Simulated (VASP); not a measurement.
Timings for Ca2Pd2Ag: PBE and r²SCAN

The system is a crystal of composition Ca2Pd2Ag. A run at the r²SCAN level (5 atoms, 2×2×2 k mesh) needed 1.7 min in VASP, with 1 MPI rank on an Intel Xeon Platinum 8259CL (Cascade Lake).

Cell: 5 atoms, space group Immm, edges of 5.584 Å, angles of 132.6°, 117.6° and 81.9°, 21.90 Å³ per atom. Single points with forces and stress, run with VASP 6.6.1. Settings: no spin polarisation.

Method  Basis                        k mesh  Gap (eV)  Pressure (GPa)  Largest force (eV/Å)  Wall time  Hardware                                               Notes
PBE     PAW (Ag, Ca_sv, Pd), 520 eV  4×4×4   none      1.6             0.056                 82 s       1 MPI rank, Intel Xeon Platinum 8259CL (Cascade Lake)
r²SCAN  PAW (Ag, Ca_sv, Pd), 520 eV  2×2×2   none      0.4             0.115                 1.7 min    1 MPI rank, Intel Xeon Platinum 8259CL (Cascade Lake)
r²SCAN  PAW (Ag, Ca_sv, Pd), 550 eV  3×3×3   none      0.6             0.011                 2.9 min    1 MPI rank, AMD EPYC 7R13 (Zen 3)                      also fields on a grid

No ratio to PBE is drawn for r²SCAN (2×2×2 mesh) or r²SCAN (3×3×3 mesh), since the runs differ in hardware or settings. The times of r²SCAN (2×2×2 mesh) and r²SCAN (3×3×3 mesh) include a first step with PBE, which took 25 s and 36 s.

Each step of the r²SCAN (2×2×2 mesh) run was launched with:
    mpirun -np 1 vasp_std > vasp.out

Each time is the wall time of a single run on a shared host, where other jobs can slow it. The 2×2×2 and 3×3×3 meshes are coarse, and a denser one would cost more. Results belong to these settings; their convergence is not shown here.
